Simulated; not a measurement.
Rb2Ge at 2 levels of theory: results, times and hardware

The system is a crystal of composition Rb2Ge. A run at the r²SCAN level (6 atoms, 6×6×8 k mesh) finished in 1.8 min, on 1 thread of an Intel Xeon Platinum 8375C (Ice Lake). Every run below took under five minutes.

Cell: 6 atoms, space group Cmcm, edges of 17.763, 17.763 and 4.205 Å, angles of 90°, 90° and 163.7°, 62.20 Å³ per atom. Single points with forces and stress, computed with an electronic-structure code. Settings: a 6×6×8 k mesh; no spin polarisation. Each run used 1 thread of an Intel Xeon Platinum 8375C (Ice Lake).

Method  Basis        Gap (eV)  Pressure (GPa)  Largest force (eV/Å)  Wall time  Notes
PBE     PAW, 420 eV  none      0.0             0.005                 3.8 min    also bands on a path, DOS, Bader charges, populations and fields on a grid
r²SCAN  PAW, 500 eV  none      −0.3            0.185                 1.8 min

No cost ratio is given, since the runs differ in settings.

The r²SCAN run was launched with:
    dft run input.yaml --threads 1 --pin off --max-ram 2560MiB --backend cpu --events-out ev --progress --plain --runs-dir out

Times are wall-clock times, each measured once on a host shared with other jobs, which makes it rough. The times of the program are those of a development build of December 2026. Results belong to these settings; their convergence is not shown here.
